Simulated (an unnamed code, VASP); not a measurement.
# CaPb: results and run times by method

The system is a crystal of composition CaPb. A run at the r²SCAN level (2 atoms, 14×14×14 k mesh) needed 19 s in the unnamed code, on 1 thread of an Intel Xeon 6975P-C (Granite Rapids).

Cell: 2 atoms, space group Pm-3m, edges of 3.952 Å, angles of 90°, 30.87 Å³ per atom. Single points with forces, stress, bands on a path, DOS, Bader charges and populations, run with the unnamed code. Settings: a 14×14×14 k mesh; no spin polarisation. Hardware for each run: 1 thread of an Intel Xeon 6975P-C (Granite Rapids).

| Method | Basis | Gap (eV) | Pressure (GPa) | Wall time | Notes |
| --- | --- | --- | --- | --- | --- |
| PBE | PAW, 420 eV | none | 0.0 | 12 s |  |
| r²SCAN | PAW, 500 eV | none | −0.9 | 19 s | also fields on a grid |

No cost ratio is given, since the runs differ in settings.

Starting cell: 2 atoms, space group Fm-3m, edges of 4.370 Å, angles of 60°, 29.50 Å³ per atom. Relaxation of cell and atoms, computed with VASP 6.6.1. Settings: plane waves to 550 eV with PAW (Ca_sv, Pb_d); a 6×6×6 k mesh; no spin polarisation; r²SCAN. Result: relaxed volume 34.67 Å³/atom, no gap.

The r²SCAN (unnamed code) run was launched with `dft run input.yaml --threads 1 --pin off --max-ram 2560MiB --backend cpu --events-out ev --progress --plain --runs-dir out`.

Times are wall-clock times, each measured once on a shared host, where other jobs can slow it. The unnamed code was a development build of December 2026, and later builds may differ in speed. The results hold for the settings shown, and need not be converged.
